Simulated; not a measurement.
# MgBSiH5 at 6 levels of theory: results, times and hardware

MgBSiH5 has 8 atoms, and is taken here as neutral and with spin multiplicity 1. A run at the CCSD(T)/def2-TZVPP level (175 basis functions) finished in 41 s, on 2 threads of an Arm Neoverse V2.

Neighbour distances: Mg–Si 2.59 Å, Mg–B 2.29 Å, Si–H 1.50 Å, B–H 1.20 Å. Single points, computed with an electronic-structure code. Settings: def2-TZVPP (175 functions). Each run used 2 threads of an Arm Neoverse V2.
- PBE-D4: 1.6 s; energy −517.03715 hartree
- r²SCAN-D4: 3.5 s; energy −517.28654 hartree
- B3LYP-D4: 2.6 s; energy −517.42951 hartree
- PBE0-D4: 2.3 s; energy −517.09754 hartree, HOMO–LUMO gap 3.87 eV
- ωB97M-V: 8.5 s; energy −517.29881 hartree
- CCSD(T) (7 frozen orbitals): 41 s; energy −516.58404 hartree, correlation energy −0.49646 hartree

With matching settings and hardware, r²SCAN-D4 took about 2.1 times as long as PBE-D4, ωB97M-V about 5.2 times and CCSD(T) about 25 times.

The CCSD(T) run was launched with `dft run in.yaml --threads 2 --pin off --events-out ev --progress --plain --max-ram 4352MiB`.

Each time is the wall time of a single run on a shared host, where other jobs can slow it. The times of the program are those of a development build of December 2026. Unless noted, its times include a search for a lower state from other starts. Results belong to these settings; their convergence is not shown here.
